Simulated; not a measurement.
# BaH2: results and run times by method

The system is a crystal of composition BaH2. A relaxation of cell and atoms at the r²SCAN+rVV10 level (6 atoms, 6×6×4 k mesh) finished in 42 s, on 2 threads of an Arm Neoverse V1. Every run below took under a minute.

Starting cell: 6 atoms, space group Fm-3m, edges of 4.413, 4.413 and 7.652 Å, angles of 106.8°, 106.8° and 60°, 20.28 Å³ per atom. Relaxation of cell and atoms, computed with an electronic-structure code. Settings: plane waves to 500 eV with PAW; a 6×6×4 k mesh; no spin polarisation. r²SCAN+rVV10 took 42 s on 2 threads of an Arm Neoverse V1. Result: relaxed volume 20.89 Å³/atom, gap 1.55 eV.

Starting cell: 6 atoms, space group P1, edges of 4.473, 4.426 and 7.717 Å, angles of 106.2°, 106.5° and 60.4°, 20.92 Å³ per atom. Relaxation of cell and atoms, run with an electronic-structure code. Further output: fields on a grid. Settings: plane waves to 420 eV with PAW; a 6×6×4 k mesh; no spin polarisation. PBEsol took 49 s on 2 threads of an Arm Neoverse V1. Result: relaxed volume 20.28 Å³/atom, gap 1.08 eV.

The r²SCAN+rVV10 run was launched with `dft run input.yaml --threads 2 --pin off --max-ram 2211MiB --backend cpu --events-out ev --progress --plain --runs-dir out`.

Times are wall-clock times, each measured once on a shared host, where other jobs can slow it. The program was a development build of December 2026, and later builds may differ in speed. Gaps are read on the k mesh, which can miss the band edges. The results hold for the settings shown, and need not be converged.
